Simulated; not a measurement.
# TaZn15Si16P32 at 2 levels of theory: results, times and hardware

The system is a supercell of composition TaZn15Si16P32 with a charge of +3 per cell. A run at the HSE06 level (64 atoms, 1×1×1 shifted k mesh) needed 18 s, on one NVIDIA GB200 GPU and 8 threads of an Arm Neoverse V2. Every run below took under a minute.

Cell: 64 atoms, edges of 10.705, 10.705 and 10.445 Å, angles of 90°, 18.70 Å³ per atom. Single point with forces, populations and analysis of states, run with an electronic-structure code. Settings: plane waves to 420 eV with PAW; a 1×1×1 shifted k mesh; no spin polarisation; symmetry off. HSE06 took 18 s on one NVIDIA GB200 GPU and 8 threads of an Arm Neoverse V2. Result: gap 0.98 eV, largest force 0.390 eV/Å.

Starting cell: 64 atoms, edges of 10.705, 10.705 and 10.445 Å, angles of 90°, 18.70 Å³ per atom. Its atoms' positions may differ from those above. Relaxation of the atoms, computed with an electronic-structure code. Further output: populations. Settings: plane waves to 420 eV with PAW; a 1×1×1 shifted k mesh; no spin polarisation; symmetry off. PBEsol took 4.9 s on one NVIDIA GB200 GPU and 8 threads of an Arm Neoverse V2. Result: gap 0.41 eV.

The HSE06 run was launched with `dft run in.yaml --threads 8 --pin off --max-ram 118750MiB --runs-dir r --events-out ev --progress --plain --backend cuda --devices 0, --max-vram 170GiB`.

Times are wall-clock times, each measured once on a shared host, where other jobs can slow it. Other jobs may have used the GPU too. The program was a development build of December 2026, and later builds may differ in speed. Gaps lie between the cell's highest filled and lowest empty level on the k mesh. Results belong to these settings; their convergence is not shown here.
